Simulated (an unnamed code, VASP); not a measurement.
# What PBE and r²SCAN cost for ZrAg2

The system is a crystal of composition ZrAg2. A run at the r²SCAN level (3 atoms, 12×12×12 k mesh) finished in 17 min in VASP, with 1 MPI rank on an AMD EPYC 7R13 (Zen 3).

Cell: 3 atoms, space group I4/mmm, edges of 5.155 Å, angles of 139.8°, 139.8° and 58.2°, 18.85 Å³ per atom. Single points with forces and stress, computed with VASP 6.6.1. Settings: no spin polarisation.

| Method | Basis | k mesh | Gap (eV) | Pressure (GPa) | Largest force (eV/Å) | Wall time | Hardware | Notes |
| --- | --- | --- | --- | --- | --- | --- | --- | --- |
| LDA | PAW (Ag, Zr_sv), 500 eV | 16×16×16 | none | −7.3 | 0.020 | 7.6 min | 1 MPI rank, AMD EPYC (Zen 5) |  |
| PBE | PAW (Ag, Zr_sv), 520 eV | 8×8×8 | none | 2.1 | 0.046 | 99 s | 1 MPI rank, Intel Xeon Platinum 8259CL (Cascade Lake) |  |
| r²SCAN | PAW (Ag, Zr_sv), 440 eV | 12×12×12 | none | 0.0 | 0.001 | 17 min | 1 MPI rank, AMD EPYC 7R13 (Zen 3) | also field gradients |

No ratio to PBE is drawn for r²SCAN, since the runs differ in hardware and settings. The time of r²SCAN includes a first step with PBE, which took 2.6 min.

Starting cell: 3 atoms, space group I4/mmm, edges of 5.095 Å, angles of 139.7°, 139.7° and 58.3°, 18.29 Å³ per atom. Relaxation of cell and atoms, computed with the unnamed code. Settings: plane waves to 500 eV with PAW; a 10×10×10 k mesh; no spin polarisation; r²SCAN+rVV10. Result: relaxed volume 18.59 Å³/atom, no gap.

Each step of the r²SCAN run was launched with `mpirun -np 1 vasp_std > vasp.out`.

Each time is the wall time of a single run on a host shared with other jobs, which makes it rough. Results belong to these settings; their convergence is not shown here.
